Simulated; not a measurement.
# Timings for C4H4BrCl: r²SCAN, CCSD(T) and more

C4H4BrCl (SMILES C=C(Cl)C(=C)Br) has 10 atoms, and is taken here as neutral and with spin multiplicity 1. A run at the CCSD(T)/def2-SVP level (126 basis functions) finished in 30 s, on 2 threads of an Intel Xeon at 2.7 GHz. Every run below took under a minute.

Neighbour distances: C–Br 1.92 Å, C–Cl 1.76 Å, C–C 1.34 to 1.48 Å, C–H 1.09 Å. Single points, computed with an electronic-structure code. Each run used 2 threads of an Intel Xeon at 2.7 GHz.
- MP2 (def2-TZVPP, 270 functions; 18 frozen orbitals): 16 s; energy −3186.84169 hartree, correlation energy −1.10897 hartree
- CCSD(T) (def2-SVP, 126 functions; 18 frozen orbitals): 30 s; energy −3186.05867 hartree, correlation energy −0.97221 hartree

No cost ratio is given, since the runs differ in settings.

Another geometry was used too. Neighbour distances: C–Br 1.91 Å, C–Cl 1.74 Å, C–C 1.33 to 1.46 Å, C–H 1.07 to 1.08 Å. Single point, computed with an electronic-structure code. Settings: def2-SVP (126 functions); no search from other starts. r²SCAN-D4 took 2.3 s on 2 threads of an Intel Xeon at 2.7 GHz. Result: energy −3188.44214 hartree.

The CCSD(T)/def2-SVP run was launched with `dft run input.yaml --threads 2 --pin off --max-ram 4350MiB --events-out events.jsonl --progress --plain --runs-dir runs`.

Times are wall-clock times, each measured once on a host shared with other jobs, which makes it rough. The times of the program are those of a development build of December 2026. Unless noted, its times include a search for a lower state from other starts. The results hold for the settings shown, and need not be converged.
